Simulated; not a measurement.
The cost of calculations on CH2FSi

CH2FSi has 5 atoms, and is taken here with a charge of −1 and with spin multiplicity 1. A run at the CCSD(T)/def2-TZVPPD level (159 basis functions) needed 19 s, on 2 threads of an Arm Neoverse V1. Every run below took under a minute.

Neighbour distances: Si–C 1.64 Å, F–H 0.98 Å, C–H 1.08 Å. No bond of normal length joins HF and CHSi, which come within 1.84 Å. Single points, run with an electronic-structure code. Settings: def2-TZVPPD (159 functions). Each run used 2 threads of an Arm Neoverse V1.

Method     Energy (hartree)  Correlation energy (hartree)  HOMO–LUMO gap (eV)  Wall time  Notes
PBE-D4     −428.39299        –                             –                   1.4 s
r²SCAN-D4  −428.58565        –                             –                   2.7 s
B3LYP-D4   −428.71083        –                             –                   1.9 s
PBE0-D4    −428.41193        –                             5.05                1.6 s
ωB97M-V    −428.61551        –                             –                   6.0 s
CCSD(T)    −428.00387        −0.60952                      –                   19 s       7 frozen orbitals

On like hardware and at like settings, r²SCAN-D4 took about 2.0 times as long as PBE-D4, ωB97M-V about 4.5 times and CCSD(T) about 14 times.

The CCSD(T) run was launched with:
    dft run in.yaml --threads 2 --pin off --events-out ev --progress --plain --max-ram 4352MiB

Each time is the wall time of a single run on a host shared with other jobs, which makes it rough. The times of the program are those of a development build of December 2026. Unless noted, its times include a search for a lower state from other starts. Results belong to these settings; their convergence is not shown here.
